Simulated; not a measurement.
# How long does HSE06 take for Sn24O47?

The system is a supercell of composition Sn24O47 with a charge of +1 per cell. A run at the HSE06 level (71 atoms, 1×1×1 k mesh) took 57 s, on one NVIDIA H100 GPU and 4 threads of an AMD EPYC 7R13 (Zen 3). Every run below took under a minute.

Cell: 71 atoms, edges of 9.538, 9.538 and 9.636 Å, angles of 90°, 12.35 Å³ per atom. Single points with forces, populations and analysis of states, run with an electronic-structure code. Settings: spin-polarised. Each run used one NVIDIA H100 GPU and 4 threads of an AMD EPYC 7R13 (Zen 3).

| Method | Basis | k mesh | Gap (eV) | Largest force (eV/Å) | Net moment (μB) | Wall time | Notes |
| --- | --- | --- | --- | --- | --- | --- | --- |
| PBE | PAW, 420 eV | 1×1×1 shifted | 0.34 | 0.227 | 1.00 | 8.1 s | symmetry off |
| PBEsol | PAW, 420 eV | 1×1×1 | 0.13 | 0.722 | 1.00 | 4.4 s |  |
| r²SCAN | PAW, 500 eV | 1×1×1 shifted | 0.65 | 0.265 | 1.00 | 7.1 s | symmetry off |
| HSE06 | PAW, 420 eV | 1×1×1 | 0.65 | 0.663 | 1.00 | 57 s |  |

No ratio to PBE is drawn for r²SCAN or HSE06, since the runs differ in settings. The gap is 0.52 eV wider with HSE06 than with PBEsol. At one k point in this cell, the results of HSE06 may be off.

Starting cell: 71 atoms, edges of 9.538, 9.538 and 9.636 Å, angles of 90°, 12.35 Å³ per atom. Its atoms' positions may differ from those above. Relaxation of the atoms, run with an electronic-structure code. Further output: populations and analysis of states. Settings: plane waves to 420 eV with PAW; a 1×1×1 shifted k mesh; spin-polarised; symmetry off. HSE06 took 46 s on one NVIDIA GB200 GPU and 8 threads of an Arm Neoverse V2. Result: gap 1.12 eV, net moment 1.00 μB.

The HSE06 (single point) run was launched with `dft run in.yaml --threads 4 --pin off --max-ram 42750MiB --runs-dir r --events-out ev --progress --plain --backend cuda --devices 0, --max-vram 37GiB`.

Times are wall-clock times, each measured once on a host shared with other jobs, which makes it rough. Other jobs may have used the GPU too. The times of the program are those of a development build of December 2026. With spin, its times can include a search for a lower state. Gaps lie between the cell's highest filled and lowest empty level on the k mesh. The results hold for the settings shown, and need not be converged.
